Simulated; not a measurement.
# CH3BrSiZn: results and run times by method

CH3BrSiZn (SMILES C[Si][Zn][Br]) has 7 atoms, and is taken here as neutral and with spin multiplicity 3, which need not be its ground state. A run at the r²SCAN-D4/def2-SVP level (110 basis functions) finished in 5.4 s, on 2 threads of an Arm Neoverse V2. Every run below took under a minute.

Neighbour distances: Zn–Br 2.54 Å, Zn–Si 2.44 Å, Si–C 1.93 Å, C–H 1.09 Å. Single points, computed with an electronic-structure code. Settings: unrestricted. Hardware for each run: 2 threads of an Arm Neoverse V2.

| Method | Basis | Energy (hartree) | Wall time | Notes |
| --- | --- | --- | --- | --- |
| r²SCAN-D4 | def2-SVP (110 functions) | −4682.14853 | 5.4 s | no search from other starts |
| HF | STO-3G (53 functions) | −4626.88287 | 22 s |  |

No ratio is drawn from the two times, since the runs differ in settings. ⟨S²⟩ of the unrestricted determinant reaches 3.02, against 2.00 for a pure spin state.

The r²SCAN-D4/def2-SVP run was launched with `dft run input.yaml --threads 2 --pin off --max-ram 4350MiB --events-out events.jsonl --progress --plain --runs-dir runs`.

Times are wall-clock times, each measured once on a host shared with other jobs, which makes it rough. The program was a development build of December 2026, and later builds may differ in speed. Unless noted, its times include a search for a lower state from other starts. The results hold for the settings shown, and need not be converged.
